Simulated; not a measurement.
# H2O2F2: results and run times by method

H2O2F2 has 6 atoms, and is taken here as neutral and with spin multiplicity 1. A geometry optimisation at the PBE0-D4/def2-TZVP level (136 basis functions) took 19 s, on 4 threads of an Arm Neoverse V2. Every run below took under a minute.

Neighbour distances at the start: O–O 1.43 Å, O–H 0.98 Å. No bond of normal length joins F, F and H2O2, which come within 1.52 Å. Geometry optimisation, run with an electronic-structure code. Settings: def2-TZVP (136 functions). PBE0-D4 took 19 s on 4 threads of an Arm Neoverse V2. Result: energy −350.86651 hartree, dipole 1.72 D.

Neighbour distances at the start: O–O 1.42 Å, O–H 0.97 Å. No bond of normal length joins F, F and H2O2, which come within 1.43 Å. Geometry optimisation, computed with an electronic-structure code. Settings: def2-SVP (66 functions). PBE-D4 took 4.1 s on 4 threads of an Arm Neoverse V2. Result: energy −350.45304 hartree, dipole 1.92 D.

The PBE0-D4/def2-TZVP run was launched with `dft run in.yaml --threads 4 --pin off --events-out ev --progress --plain --max-ram 9574MiB`.

Each time is the wall time of a single run on a shared host, where other jobs can slow it. The times of the program are those of a development build of December 2026. Unless noted, its times include a search for a lower state from other starts. The results hold for the settings shown, and need not be converged.
